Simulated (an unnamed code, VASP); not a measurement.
# KAs4O6Br: results and run times by method

The system is a crystal of composition KAs4O6Br. A run at the HSE06 level (12 atoms, 6×6×2 k mesh) needed 2.7 min in the unnamed code, on 4 threads of an AMD EPYC 9R45 (Zen 5).

Cell: 12 atoms, space group P6/mmm, edges of 5.266, 5.266 and 9.029 Å, angles of 90°, 90° and 120°, 18.07 Å³ per atom. Single points with forces, stress, DOS, Bader charges, populations and fields on a grid, computed with the unnamed code. Settings: no spin polarisation. Hardware for each run: 4 threads of an AMD EPYC 9R45 (Zen 5).

| Method | Basis | k mesh | Gap (eV) | Pressure (GPa) | Largest force (eV/Å) | Wall time | Notes |
| --- | --- | --- | --- | --- | --- | --- | --- |
| r²SCAN | PAW (an earlier set), 500 eV | 6×6×4 | 3.58 | 0.0 | 0.002 | 22 s | also bands on a path |
| HSE06 | PAW (an earlier set), 420 eV | 6×6×2 | 4.27 | −0.5 | 0.376 | 2.7 min | also bands on a path |
| PBE0 | PAW (an earlier set), 420 eV | 6×6×2 | 4.98 | −0.5 | 0.381 | 56 s |  |

No ratio to r²SCAN is drawn for HSE06 or PBE0, since the runs differ in settings.

Another cell: 12 atoms, space group P6/mmm, edges of 5.257, 5.257 and 8.955 Å, angles of 90°, 90° and 120°, 17.86 Å³ per atom. Single points with forces and stress, run with VASP 6.6.1. Settings: no spin polarisation.

| Method | Basis | k mesh | Gap (eV) | Pressure (GPa) | Largest force (eV/Å) | Notes |
| --- | --- | --- | --- | --- | --- | --- |
| PBE | PAW (As, Br, K_sv, O), 520 eV | 6×6×3 | 3.04 | 5.0 | 1.092 |  |
| r²SCAN | PAW (As, Br, K_sv, O), 580 eV | 5×5×3 | 3.72 | 0.7 | 0.122 | also field gradients |

The starting cell is the same as just above. Relaxation of cell and atoms, run with the unnamed code. Settings: plane waves to 500 eV with PAW (an earlier set); a 6×6×4 k mesh; no spin polarisation. r²SCAN took 16 s on 4 threads of an AMD EPYC 9R45 (Zen 5). Result: relaxed volume 18.07 Å³/atom, gap 3.58 eV.

The HSE06 run was launched with `dft run input.yaml --threads 4 --pin off --max-ram 10240MiB --backend cpu --events-out ev --progress --plain --runs-dir out`.

Times are wall-clock times, each measured once on a shared host, where other jobs can slow it. The unnamed code was a development build of December 2026, and later builds may differ in speed. Gaps are read on the k mesh, which can miss the band edges. The results hold for the settings shown, and need not be converged.
